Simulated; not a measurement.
# Timings for SnSi: PBE, HSE06 and more

The system is a crystal of composition SnSi. A run at the HSE06 level (4 atoms, 6×6×4 k mesh) finished in 41 s, on 2 threads of an Arm Neoverse V2. Every run below took under a minute.

Cell: 4 atoms, space group P6_3/mmc, edges of 3.913, 3.913 and 6.789 Å, angles of 90°, 90° and 120°, 22.51 Å³ per atom. Single points with forces and stress, run with an electronic-structure code. Settings: no spin polarisation.

| Method | Basis | k mesh | Gap (eV) | Pressure (GPa) | Wall time | Hardware | Notes |
| --- | --- | --- | --- | --- | --- | --- | --- |
| PBE | PAW, 420 eV | 12×12×4 | none | 1.7 | 4.6 s | 2 threads, Arm Neoverse V2 | also bands on a path |
| r²SCAN | PAW, 500 eV | 6×6×4 | none | 0.0 | 5.0 s | 4 threads, Arm Neoverse N1 | also fields on a grid |
| HSE06 | PAW, 420 eV | 6×6×4 | none | −0.7 | 41 s | 2 threads, Arm Neoverse V2 |  |

No ratio to PBE is drawn for r²SCAN or HSE06, since the runs differ in hardware or settings.

Starting cell: 4 atoms, space group P6_3/mmc, edges of 3.934, 3.934 and 6.886 Å, angles of 90°, 90° and 120°, 23.08 Å³ per atom. Relaxation of cell and atoms, run with an electronic-structure code. Settings: plane waves to 500 eV with PAW; a 6×6×4 k mesh; no spin polarisation. r²SCAN took 16 s on 2 threads of an Arm Neoverse V2. Result: relaxed volume 22.51 Å³/atom, no gap.

The HSE06 run was launched with `dft run input.yaml --threads 2 --pin off --max-ram 2211MiB --backend cpu --events-out ev --progress --plain --runs-dir out`.

Times are wall-clock times, each measured once on a host shared with other jobs, which makes it rough. The times of the program are those of a development build of December 2026. The results hold for the settings shown, and need not be converged.
